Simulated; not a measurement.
What r²SCAN and CCSD(T) cost for C2H11BSi2

C2H11BSi2 (SMILES BC([SiH3])[SiH2]C) has 16 atoms, and is taken here as neutral and with spin multiplicity 1. A run at the CCSD(T)/def2-SVP level (133 basis functions) took 8.7 s, on 2 threads of an Intel Xeon 6975P-C (Granite Rapids). Every run below took under a minute.

Neighbour distances include: Si–C 1.89 to 1.92 Å, B–C 1.54 Å, Si–H 1.49 to 1.50 Å, C–H 1.10 to 1.11 Å. Single points, computed with an electronic-structure code. Each one ran with 2 threads of an Intel Xeon 6975P-C (Granite Rapids).

Method   Basis                       Energy (hartree)  Correlation energy (hartree)  Wall time  Notes
MP2      def2-TZVPP (331 functions)  −685.46675        −0.71464                      7.5 s      13 frozen orbitals
CCSD(T)  def2-SVP (133 functions)    −685.11336        −0.68098                      8.7 s      13 frozen orbitals

No cost ratio is given, since the runs differ in settings.

Neighbour distances at the start include: Si–C 1.81 to 1.94 Å, B–C 1.54 Å, Si–H 1.46 to 1.53 Å, C–H 1.06 to 1.15 Å. Geometry optimisation, computed with an electronic-structure code. Settings: STO-3G (44 functions); no search from other starts. B3LYP took 17 s on 1 thread of an Arm Neoverse V1. Result: energy −678.74393 hartree, dipole 1.00 D.

Another geometry was used too. Neighbour distances include: Si–C 1.90 to 1.91 Å, B–C 1.54 Å, Si–H 1.46 to 1.47 Å, C–H 1.09 Å. Single point, run with an electronic-structure code. Settings: def2-SVP (133 functions); no search from other starts. r²SCAN-D4 took 1.7 s on 2 threads of an Intel Xeon 6975P-C (Granite Rapids). Result: energy −686.26879 hartree, HOMO–LUMO gap 5.40 eV.

The CCSD(T)/def2-SVP run was launched with:
    dft run input.yaml --threads 2 --pin off --max-ram 5220MiB --events-out events.jsonl --progress --plain --runs-dir runs

Times are wall-clock times, each measured once on a shared host, where other jobs can slow it. The program was a development build of December 2026, and later builds may differ in speed. Unless noted, its times include a search for a lower state from other starts. The results hold for the settings shown, and need not be converged.
